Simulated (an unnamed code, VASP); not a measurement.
# LaAg3Al2: results and run times by method

The system is a periodic cell of composition LaAg3Al2. A run at the r²SCAN level (24 atoms, 3×3×2 shifted k mesh) finished in 23 min in VASP, with 1 MPI rank on an Intel Xeon.

Cell: 24 atoms, space group Cmmm, edges of 7.076, 7.076 and 9.844 Å, angles of 90°, 90° and 101.1°, 20.15 Å³ per atom. Single points with forces and stress, run with VASP 6.6.1. Settings: a 3×3×2 shifted k mesh; no spin polarisation.
- r²SCAN (plane waves to 550 eV with PAW (Ag, Al, La); also fields on a grid): 23 min with 1 MPI rank on an Intel Xeon; no gap, pressure 0.0 GPa, largest force 0.077 eV/Å
- r²SCAN (plane waves to 520 eV with PAW (Ag, Al, La)): 4.2 min on one NVIDIA H100 GPU and 1 MPI rank on an AMD EPYC 7R13 (Zen 3); no gap, pressure 0.1 GPa, largest force 0.075 eV/Å

No cost ratio is given, since the runs differ in hardware and settings. The times of r²SCAN (CPU) and r²SCAN (GPU) include a first step with PBE, which took 8.2 min and 79 s.

Another cell: 24 atoms, space group Cmmm, edges of 7.025, 7.025 and 9.715 Å, angles of 90°, 90° and 101.2°, 19.60 Å³ per atom. Single point with forces and stress, run with the unnamed code. Settings: plane waves to 420 eV with PAW; a 3×3×2 shifted k mesh; no spin polarisation; PBEsol. Result: no gap, pressure 0.2 GPa, largest force 0.051 eV/Å.

Each step of the r²SCAN (CPU) run was launched with `mpirun -np 1 vasp_std > vasp.out`.

Each time is the wall time of a single run on a shared host, where other jobs can slow it. Other jobs may have used the GPU too. The unnamed code was a development build of December 2026. Results belong to these settings; their convergence is not shown here.
